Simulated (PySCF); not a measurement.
# How long does TPSSh take for BiF4?

BiF4 has 5 atoms, and is taken here with a charge of +1 and with spin multiplicity 1. A run at the TPSSh level (82 basis functions) finished in 3.5 s in PySCF, on 2 threads of an Arm Neoverse V1, building on an earlier run. Every run below took under ten seconds.

Neighbour distances: Bi–F 2.00 Å. Single points with forces, run with PySCF 2.14.0. Settings: Bi def2-SVP with ECP60, F def2-SVP (82 functions); density fitting; started from an earlier run. Each one ran with 2 threads of an Arm Neoverse V1.
- BLYP: 2.7 s; energy −613.22803 hartree, HOMO–LUMO gap 2.20 eV
- PBE: 2.6 s; energy −612.93589 hartree, HOMO–LUMO gap 2.18 eV
- r²SCAN: 3.9 s; energy −613.19204 hartree, HOMO–LUMO gap 2.71 eV
- TPSSh: 3.5 s; energy −613.17897 hartree, HOMO–LUMO gap 3.58 eV

No ratio to PBE is drawn for r²SCAN or TPSSh, because of a start from an earlier run.

The TPSSh run was launched with `OMP_NUM_THREADS=2 python run.py`.

Times are wall-clock times, each measured once on a host shared with other jobs, which makes it rough. The results hold for the settings shown, and need not be converged.
